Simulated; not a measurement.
# Timings for MgGaH3: PBE, CCSD(T) and more

MgGaH3 has 5 atoms, and is taken here as neutral and with spin multiplicity 1. A run at the CCSD(T)/def2-TZVPP level (122 basis functions) needed 12 s, on 2 threads of an Arm Neoverse V1. Every run below took under a minute.

Neighbour distances: Mg–Ga 2.58 Å, Ga–H 1.60 to 1.91 Å, Mg–H 1.70 to 1.89 Å. Single points, run with an electronic-structure code. Settings: def2-TZVPP (122 functions). Each run used 2 threads of an Arm Neoverse V1.
- PBE-D4: 1.1 s; energy −2126.25597 hartree
- r²SCAN-D4: 2.4 s; energy −2126.63622 hartree
- B3LYP-D4: 1.5 s; energy −2126.76312 hartree
- PBE0-D4: 1.3 s; energy −2126.31452 hartree, HOMO–LUMO gap 3.65 eV
- ωB97M-V: 5.5 s; energy −2126.54737 hartree
- CCSD(T) (10 frozen orbitals): 12 s; energy −2125.02206 hartree, correlation energy −0.47662 hartree

With matching settings and hardware, r²SCAN-D4 took about 2.2 times as long as PBE-D4, ωB97M-V about 5.0 times and CCSD(T) about 10 times.

The CCSD(T) run was launched with `dft run in.yaml --threads 2 --pin off --events-out ev --progress --plain --max-ram 4352MiB`.

Times are wall-clock times, each measured once on a shared host, where other jobs can slow it. The times of the program are those of a development build of December 2026. Unless noted, its times include a search for a lower state from other starts. Results belong to these settings; their convergence is not shown here.
